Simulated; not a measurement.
# Timings for Al2SbN: PBE, HSE06 and more

The system is a crystal of composition Al2SbN. A run at the HSE06 level (4 atoms, 6×6×2 k mesh) needed 28 s, on 4 threads of an Arm Neoverse N1. Every run below took under a minute.

Cell: 4 atoms, space group P3m1, edges of 3.092, 3.092 and 8.951 Å, angles of 90°, 90° and 120°, 18.53 Å³ per atom. Single points with forces and stress, computed with an electronic-structure code. Settings: no spin polarisation.

| Method | Basis | k mesh | Gap (eV) | Pressure (GPa) | Largest force (eV/Å) | Wall time | Hardware | Notes |
| --- | --- | --- | --- | --- | --- | --- | --- | --- |
| PBE | PAW, 420 eV | 12×12×4 | none | 1.9 | 0.235 | 4.1 s | 2 threads, AMD EPYC 9R14 (Zen 4) | also bands on a path |
| r²SCAN | PAW, 500 eV | 12×12×4 | none | 0.0 | 0.000 | 6.7 s | 2 threads, AMD EPYC 9R14 (Zen 4) | also bands on a path |
| HSE06 | PAW, 420 eV | 6×6×2 | none | 0.4 | 0.075 | 28 s | 4 threads, Arm Neoverse N1 |  |

No ratio to PBE is drawn for r²SCAN or HSE06, since the runs differ in hardware or settings.

Starting cell: 4 atoms, space group P3m1, edges of 3.118, 3.118 and 8.699 Å, angles of 90°, 90° and 120°, 18.31 Å³ per atom. Relaxation of cell and atoms, computed with an electronic-structure code. Settings: plane waves to 500 eV with PAW; a 12×12×4 k mesh; no spin polarisation. r²SCAN took 37 s on 2 threads of an AMD EPYC 9R14 (Zen 4). Result: relaxed volume 18.53 Å³/atom, no gap.

The HSE06 run was launched with `dft run input.yaml --threads 4 --pin off --max-ram 3686MiB --backend cpu --events-out ev --progress --plain --runs-dir out`.

Times are wall-clock times, each measured once on a host shared with other jobs, which makes it rough. The program was a development build of December 2026, and later builds may differ in speed. The results hold for the settings shown, and need not be converged.
